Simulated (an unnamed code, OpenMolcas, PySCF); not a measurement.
# NH3S at 17 levels of theory: results, times and hardware

NH3S (SMILES NS) has 5 atoms, and is taken here as neutral and with spin multiplicity 3, which need not be its ground state.

Neighbour distances: N–S 1.72 Å, S–H 1.34 Å, N–H 1.01 Å. Single points, run with the unnamed code. Settings: STO-3G (17 functions); unrestricted. Hardware for each run: 1 thread of an Arm Neoverse V1.

| Method | Energy (hartree) | Correlation energy (hartree) | Wall time | Notes |
| --- | --- | --- | --- | --- |
| BLYP | −449.22449 | – | 3.3 s |  |
| revPBE | −449.21293 | – | 3.3 s |  |
| r²SCAN | −449.25526 | – | 7.2 s |  |
| HF | −448.35994 | – | 0.12 s |  |
| B3LYP | −449.29304 | – | 2.8 s |  |
| HSE06 | −449.09597 | – | 3.9 s |  |
| ωB97M-V | −449.31176 | – | 33 s |  |
| B2PLYP | −449.02785 | – | 2.3 s | 6 frozen orbitals |
| MP2 | −448.41217 | −0.05223 | 0.14 s | 6 frozen orbitals |
| CCSD(T) | −448.43680 | −0.07685 | 0.24 s | 6 frozen orbitals |
| CCSDT | −448.43708 | −0.07714 | 0.66 s | 6 frozen orbitals |
| CCSDT(Q) | −448.43711 | −0.07717 | 0.88 s | 6 frozen orbitals |
| CCSDTQ | −448.43712 | −0.07718 | 35 s | 6 frozen orbitals |
| full CI | −448.43712 | – | 0.60 s | 6 frozen orbitals |

No ratio to BLYP is drawn for the higher levels, because of different settings or searches for a lower state. CCSDTQ lies 0.32 millihartree below CCSD(T).

The geometry is the same as above. Single points, run with PySCF 2.14.0. Settings: unrestricted.

| Method | Basis | Energy (hartree) | Correlation energy (hartree) | Dipole (D) | Hardware | Notes |
| --- | --- | --- | --- | --- | --- | --- |
| revPBE | def2-TZVPP (115 functions) | −454.51427 | – | 0.16 | 1 thread, Arm Neoverse V1 |  |
| r²SCAN | def2-TZVPP (115 functions) | −454.53936 | – | 0.16 | 1 thread, Arm Neoverse V1 |  |
| PBE0 | def2-TZVPP (115 functions) | −454.39397 | – | 0.18 | 1 thread, Arm Neoverse V1 |  |
| B2PLYP | def2-TZVPP (115 functions) | −454.42089 | – | – | 1 thread, Arm Neoverse V1 | 6 frozen orbitals |
| MP2 | STO-6G (17 functions) | −451.94585 | −0.05270 | – | 1 thread, Intel Xeon Platinum 8488C (Sapphire Rapids) | 6 frozen orbitals |
| CISD | STO-6G (17 functions) | −451.96762 | −0.07447 | – | 1 thread, Intel Xeon Platinum 8488C (Sapphire Rapids) | 6 frozen orbitals |
| CCSD(T) | def2-TZVPP (115 functions) | −454.00921 | −0.42854 | – | 1 thread, Arm Neoverse V1 | 6 frozen orbitals |
| CCSDT | STO-6G (17 functions) | −451.97101 | −0.07785 | – | 1 thread, Intel Xeon Platinum 8488C (Sapphire Rapids) | 6 frozen orbitals |

The geometry is the same as above. Single points, computed with OpenMolcas 26.06. Hardware for each run: 1 thread of an Arm Neoverse V1.

| Method | Basis | Energy (hartree) | Dipole (D) | Notes |
| --- | --- | --- | --- | --- |
| PBE | STO-3G (17 functions) | −449.04300 | 1.78 | unrestricted |
| r²SCAN | STO-3G (17 functions) | −449.25524 | 0.54 | unrestricted |
| HF | STO-3G (17 functions) | −448.35994 | 1.82 | unrestricted |
| B3LYP | STO-3G (17 functions) | −449.29304 | 0.55 | unrestricted |
| CCSD(T) | def2-TZVP (86 functions) | −453.91284 | – | 7 frozen orbitals; restricted open-shell |

The CCSD(T)/def2-TZVPP run was launched with `OMP_NUM_THREADS=1 python job.py`.

Each time is the wall time of a single run on a host shared with other jobs, which makes it rough. The unnamed code was a development build of December 2026, and later builds may differ in speed. Unless noted, its times include a search for a lower state from other starts. Results belong to these settings; their convergence is not shown here.
